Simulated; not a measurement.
# Cu2PbS4: results and run times by method

The system is a crystal of composition Cu2PbS4. A run at the r²SCAN level (7 atoms, 12×12×4 k mesh) finished in 25 s, on 1 thread of an AMD EPYC 9R45 (Zen 5). Every run below took under a minute.

Cell: 7 atoms, space group P-3m1, edges of 3.951, 3.951 and 11.149 Å, angles of 90°, 90° and 120°, 21.53 Å³ per atom. Single points with forces and stress, run with an electronic-structure code. Settings: no spin polarisation. Each run used 1 thread of an AMD EPYC 9R45 (Zen 5).

| Method | Basis | k mesh | Gap (eV) | Pressure (GPa) | Largest force (eV/Å) | Wall time |
| --- | --- | --- | --- | --- | --- | --- |
| PBE | PAW, 420 eV | 6×6×2 | none | 0.0 | 0.012 | 2.8 s |
| r²SCAN | PAW, 500 eV | 12×12×4 | none | −1.7 | 0.117 | 25 s |

No cost ratio is given, since the runs differ in settings.

The r²SCAN run was launched with `dft run input.yaml --threads 1 --pin off --max-ram 2560MiB --backend cpu --events-out ev --progress --plain --runs-dir out`.

Each time is the wall time of a single run on a host shared with other jobs, which makes it rough. The program was a development build of December 2026, and later builds may differ in speed. Results belong to these settings; their convergence is not shown here.
